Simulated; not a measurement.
C6H16F2GeN2 at 2 levels of theory: results, times and hardware

C6H16F2GeN2 has 27 atoms, and is taken here with a charge of +1 and with spin multiplicity 2. A run at the CAM-B3LYP-D4/cc-pVDZ level (247 basis functions) needed 30 s, on 11 threads of an AMD EPYC 7R13 (Zen 3).

Neighbour distances include: Ge–F 1.73 Å, Ge–N 1.79 Å, C–N 1.45 Å, C–C 1.52 Å. Single point, computed with an electronic-structure code. Settings: aug-cc-pVDZ (410 functions); restricted open-shell. RPBE-D4 took 6.0 s on one NVIDIA H100 GPU and 11 threads of an AMD EPYC 7R13 (Zen 3). Result: energy −2624.25921 hartree.

Another geometry was used too. Neighbour distances include: Ge–F 1.66 Å, Ge–N 1.72 Å, C–N 1.39 Å, C–C 1.46 Å. The geometry need not be a minimum. Single point with forces, computed with an electronic-structure code. Settings: cc-pVDZ (247 functions); restricted open-shell. CAM-B3LYP-D4 took 30 s on 11 threads of an AMD EPYC 7R13 (Zen 3). Result: energy −2624.05507 hartree.

The CAM-B3LYP-D4/cc-pVDZ run was launched with:
    dft run in.yaml --threads 11 --pin off --events-out ev --progress --plain --max-ram 174080MiB --backend cpu

Times are wall-clock times, each measured once on a host shared with other jobs, which makes it rough. The times of the program are those of a development build of December 2026. Unless noted, its times include a search for a lower state from other starts. Results belong to these settings; their convergence is not shown here.
